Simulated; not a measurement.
# The cost of calculations on CH3BeClGe

CH3BeClGe has 7 atoms, and is taken here as neutral and with spin multiplicity 1. A run at the CCSD(T)/def2-TZVP level (153 basis functions) took 42 s, on 2 threads of an Arm Neoverse V2.

Neighbour distances include: Ge–Cl 2.42 Å, Ge–C 1.91 Å, Be–Ge 2.68 Å, Be–Cl 2.15 Å. Single points, run with an electronic-structure code. Each run used 2 threads of an Arm Neoverse V2.
- PBE0 (def2-TZVPD, 186 functions; also forces): 6.0 s; energy −2591.42635 hartree, HOMO–LUMO gap 4.23 eV, dipole 3.29 D
- CCSD(T) (def2-TZVP, 153 functions; 15 frozen orbitals): 42 s; energy −2589.89567 hartree, correlation energy −0.72779 hartree

No cost ratio is given, since the runs differ in settings.

Another geometry was used too. Neighbour distances include: Ge–Cl 2.28 Å, Ge–C 1.96 Å, Be–Ge 2.55 Å, Be–Cl 2.03 Å. Single point, run with an electronic-structure code. Settings: def2-SVP (88 functions); no search from other starts. r²SCAN-D4 took 1.7 s on 2 threads of an Arm Neoverse V2. Result: energy −2591.35553 hartree.

The CCSD(T)/def2-TZVP run was launched with `dft run input.yaml --threads 2 --pin off --max-ram 4350MiB --events-out events.jsonl --progress --plain --runs-dir runs`.

Each time is the wall time of a single run on a shared host, where other jobs can slow it. The times of the program are those of a development build of December 2026. Unless noted, its times include a search for a lower state from other starts. The results hold for the settings shown, and need not be converged.
